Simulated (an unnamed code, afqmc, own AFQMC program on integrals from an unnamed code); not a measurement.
# BSi at 15 levels of theory: results, times and hardware

BSi has 2 atoms, and is taken here with a charge of −1 and with spin multiplicity 1. A run at the CCSDTQ/aug-cc-pVDZ level (50 basis functions) finished in 21 s in the unnamed code, on one NVIDIA H100 GPU and 2 threads of an AMD EPYC 7R13 (Zen 3).

Neighbour distances: B–Si 1.59 Å. The geometry need not be a minimum. Single points, computed with the unnamed code. Settings: aug-cc-pVDZ (50 functions).

| Method | Energy (hartree) | Correlation energy (hartree) | Wall time | Hardware | Notes |
| --- | --- | --- | --- | --- | --- |
| PBE | −313.97534 | – | 5.5 s | 1 thread, AMD EPYC 7R13 (Zen 3) | unrestricted |
| B97M-V | −314.10168 | – | 18 s | 1 thread, AMD EPYC 7R13 (Zen 3) | unrestricted |
| r²SCAN | −314.11663 | – | 17 s | 1 thread, AMD EPYC 7R13 (Zen 3) | unrestricted |
| HF | −313.42656 | – | 1.7 s | 1 thread, AMD EPYC 7R13 (Zen 3) | unrestricted |
| B3LYP | −314.18063 | – | 5.5 s | 1 thread, AMD EPYC 7R13 (Zen 3) | unrestricted |
| PBE0 | −313.99945 | – | 3.6 s | 1 thread, AMD EPYC 7R13 (Zen 3) | unrestricted |
| ωB97M-V | −314.12213 | – | 13 s | 1 thread, AMD EPYC 7R13 (Zen 3) | unrestricted |
| B2PLYP | −313.99668 | – | 9.0 s | 1 thread, AMD EPYC 7R13 (Zen 3) | 6 frozen orbitals; unrestricted |
| RPA@PBE | −313.70240 | −0.31219 | 6.5 s | 1 thread, AMD EPYC 7R13 (Zen 3) | 6 frozen orbitals; unrestricted |
| SC-NEVPT2(2,2) | −313.57867 | – | 2.3 s | 1 thread, AMD EPYC 7R13 (Zen 3) | frozen core |
| CCSD(T) | −313.61805 | −0.23292 | 1.4 s | 1 thread, AMD EPYC 7R13 (Zen 3) | 6 frozen orbitals |
| CCSDT(Q) | −313.62119 | −0.23605 | 9.0 s | 1 thread, AMD EPYC 7R13 (Zen 3) | 6 frozen orbitals |
| CCSDTQ | −313.62065 | −0.23552 | 21 s | 1 × NVIDIA H100 + 2 threads, AMD EPYC 7R13 (Zen 3) | 6 frozen orbitals |

At the same numerical settings on the same kind of machine, CCSD(T) took about 0.61 times as long as SC-NEVPT2(2,2), and CCSDT(Q) about 3.9 times. A ratio under one can come from fewer iterations or a quieter host. No ratio to SC-NEVPT2(2,2) is drawn for CCSDTQ, since the runs differ in hardware. The highest filled level lies above zero in at least one run, where the extra charge is then held only by the finite basis. ⟨S²⟩ of the unrestricted determinant reaches 1.12, against 0.00 for a pure spin state. CCSDTQ lies 2.60 millihartree below CCSD(T). The T1 diagnostic reaches 0.064, so coupled cluster is less dependable here than usual.

Another geometry was used too. No bond of normal length joins Si and B, which come within 2.79 Å. The geometry need not be a minimum. Single point, computed with afqmc (an in-house AFQMC program). Settings: aug-cc-pVDZ (50 functions); 8 correlated electrons; integrals made beforehand. AFQMC/CISD (phaseless, with the CISD trial state; statistical error 1.00 millihartree) result: energy −313.58619 hartree.

Another geometry was used too. Neighbour distances: B–Si 1.79 Å. Single points, run with the unnamed code. Settings: unrestricted. Each one ran with 1 thread of an Intel Xeon 6975P-C (Granite Rapids).

| Method | Basis | Energy (hartree) | Correlation energy (hartree) | Wall time | Notes |
| --- | --- | --- | --- | --- | --- |
| PBE | aug-cc-pVTZ (96 functions) | −314.02608 | – | 15 s |  |
| MP2 | 6-31G* (34 functions) | −313.54973 | −0.11437 | 0.96 s | 6 frozen orbitals; also forces |

No ratio is drawn from the two times, since the runs differ in settings. The highest filled level lies above zero in at least one run, where the extra charge is then held only by the finite basis. ⟨S²⟩ of the unrestricted determinant reaches 1.37, against 0.00 for a pure spin state.

The CCSDTQ/aug-cc-pVDZ run was launched with `dft run in.yaml --threads 2 --pin off --events-out ev --progress --plain --max-ram 24576MiB --backend cuda --devices 0, --max-vram 18GiB`.

Each time is the wall time of a single run on a shared host, where other jobs can slow it. Other jobs may have used the GPU too. The unnamed code was a development build of December 2026, and later builds may differ in speed. Unless noted, its times include a search for a lower state from other starts. The results hold for the settings shown, and need not be converged.
